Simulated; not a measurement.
Li8HF7 at 2 levels of theory: results, times and hardware

The system is a periodic cell of composition Li8HF7. A run at the HSE06 level (64 atoms, 1×1×1 shifted k mesh) took 10 s, on one NVIDIA GB300 GPU and 8 threads of an Arm Neoverse V2.

Cell: 64 atoms, space group Amm2, edges of 8.018 Å, angles of 90°, 8.05 Å³ per atom. Single point with forces, populations and analysis of states, run with an electronic-structure code. Settings: plane waves to 420 eV with PAW; a 1×1×1 shifted k mesh; no spin polarisation; symmetry off. HSE06 took 10 s on one NVIDIA GB300 GPU and 8 threads of an Arm Neoverse V2. Result: gap 9.05 eV, largest force 0.031 eV/Å.

Starting cell: 64 atoms, edges of 8.009 Å, angles of 90°, 8.03 Å³ per atom. Relaxation of the atoms and part of the cell, run with an electronic-structure code. Further output: populations. Settings: plane waves to 420 eV with PAW; a 1×1×1 shifted k mesh; no spin polarisation; symmetry off. PBEsol took 3.6 s on one NVIDIA GB300 GPU and 8 threads of an Arm Neoverse V2. Result: relaxed volume 8.05 Å³/atom, gap 7.22 eV.

The HSE06 run was launched with:
    dft run in.yaml --threads 8 --pin off --max-ram 118750MiB --runs-dir r --events-out ev --progress --plain --backend cuda --devices 0,

Times are wall-clock times, each measured once on a shared host, where other jobs can slow it. Other jobs may have used the GPU too. The times of the program are those of a development build of December 2026. Gaps are read on the k mesh, which can miss the band edges. The 1×1×1 mesh is coarse, and a denser one would cost more. The results hold for the settings shown, and need not be converged.
